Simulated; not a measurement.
# How long does CCSD(T) take for MgS?

MgS has 2 atoms, and is taken here as neutral and with spin multiplicity 3, which need not be its ground state. A run at the CCSD(T)/def2-QZVPP level (133 basis functions) finished in 12 s, on 4 threads of an Arm Neoverse V1. Every run below took under a minute.

Neighbour distances: Mg–S 2.34 Å. Single points, computed with an electronic-structure code.

| Method | Basis | Energy (hartree) | Correlation energy (hartree) | Wall time | Hardware | Notes |
| --- | --- | --- | --- | --- | --- | --- |
| BLYP | 6-31G (26 functions) | −598.19838 | – | 1.6 s | 1 thread, Arm Neoverse V2 | unrestricted |
| PBE | 6-31G (26 functions) | −597.89531 | – | 1.1 s | 1 thread, Arm Neoverse V2 | unrestricted |
| r²SCAN | 6-31G (26 functions) | −598.13998 | – | 2.6 s | 1 thread, Arm Neoverse V2 | unrestricted |
| HF | 6-31G (26 functions) | −597.10131 | – | 0.24 s | 1 thread, Arm Neoverse V2 | unrestricted |
| B3LYP | 6-31G (26 functions) | −598.23078 | – | 1.1 s | 1 thread, Arm Neoverse V2 | unrestricted |
| PBE0 | 6-31G (26 functions) | −597.94899 | – | 1.1 s | 1 thread, Arm Neoverse V2 | unrestricted |
| ωB97M-V | 6-31G (26 functions) | −598.15759 | – | 6.0 s | 1 thread, Arm Neoverse V2 | unrestricted |
| B2PLYP | 6-31G (26 functions) | −597.91472 | – | 1.6 s | 1 thread, Arm Neoverse V2 | 10 frozen orbitals; unrestricted |
| MP2 | 6-31G (26 functions) | −597.14033 | −0.03902 | 0.42 s | 1 thread, Arm Neoverse V2 | 10 frozen orbitals; unrestricted; also forces |
| RPA@PBE | 6-31G (26 functions) | −597.19052 | −0.10176 | 1.4 s | 1 thread, Arm Neoverse V2 | 10 frozen orbitals; unrestricted |
| CCSD(T) | 6-31G (26 functions) | −597.15212 | −0.05081 | 0.87 s | 1 thread, Arm Neoverse V2 | 10 frozen orbitals; unrestricted |
| CCSD(T) | def2-QZVPP (133 functions) | −597.38270 | −0.20311 | 12 s | 4 threads, Arm Neoverse V1 | 10 frozen orbitals; unrestricted |
| CCSDT | 6-31G (26 functions) | −597.15253 | −0.05123 | 1.5 s | 1 thread, Arm Neoverse V2 | 10 frozen orbitals; unrestricted; density fitting |
| CCSDT(Q) | 6-31G (26 functions) | −597.15255 | −0.05124 | 2.8 s | 1 thread, Arm Neoverse V2 | 10 frozen orbitals; unrestricted |
| CCSDTQ | 6-31G (26 functions) | −597.15252 | −0.05121 | 16 s | 1 thread, Arm Neoverse V2 | 10 frozen orbitals; unrestricted |
| full CI | 6-31G (26 functions) | −597.15250 | – | 5.5 s | 1 thread, Arm Neoverse V2 | 10 frozen orbitals; restricted open-shell |

No ratio to PBE/6-31G is drawn for the higher levels, because of different hardware or settings or searches for a lower state. CCSDTQ/6-31G lies 0.40 millihartree below CCSD(T)/6-31G.

The CCSD(T)/def2-QZVPP run was launched with `dft run in.yaml --threads 4 --pin off --events-out ev --progress --plain --max-ram 9574MiB`.

Each time is the wall time of a single run on a shared host, where other jobs can slow it. The times of the program are those of a development build of December 2026. Unless noted, its times include a search for a lower state from other starts. The results hold for the settings shown, and need not be converged.
